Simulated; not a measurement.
# What PBE0 and CCSD(T) cost for CH5GaN

CH5GaN (SMILES [CH3][GaH][NH-]) has 8 atoms, and is taken here with a charge of −1 and with spin multiplicity 1. A run at the CCSD(T)/def2-SVPD level (118 basis functions) needed 13 s, on 2 threads of an Arm Neoverse V1. Every run below took under a minute.

Neighbour distances include: Ga–N 1.81 Å, Ga–C 2.07 Å, Ga–H 1.63 Å, N–H 1.04 Å. Single points, computed with an electronic-structure code. Hardware for each run: 2 threads of an Arm Neoverse V1.
- PBE0 (def2-TZVPD, 173 functions; also forces): 3.9 s; energy −2020.38213 hartree, HOMO–LUMO gap 4.10 eV
- MP2 (def2-TZVPPD, 213 functions; 11 frozen orbitals): 4.2 s; energy −2019.13902 hartree, correlation energy −0.66833 hartree
- CCSD(T) (def2-SVPD, 118 functions; 11 frozen orbitals): 13 s; energy −2018.74812 hartree, correlation energy −0.63241 hartree

No ratio to PBE0/def2-TZVPD is drawn for MP2/def2-TZVPPD or CCSD(T)/def2-SVPD, since the runs differ in settings.

The CCSD(T)/def2-SVPD run was launched with `dft run input.yaml --threads 2 --pin off --max-ram 4350MiB --events-out events.jsonl --progress --plain --runs-dir runs`.

Times are wall-clock times, each measured once on a host shared with other jobs, which makes it rough. The program was a development build of December 2026, and later builds may differ in speed. Unless noted, its times include a search for a lower state from other starts. The results hold for the settings shown, and need not be converged.
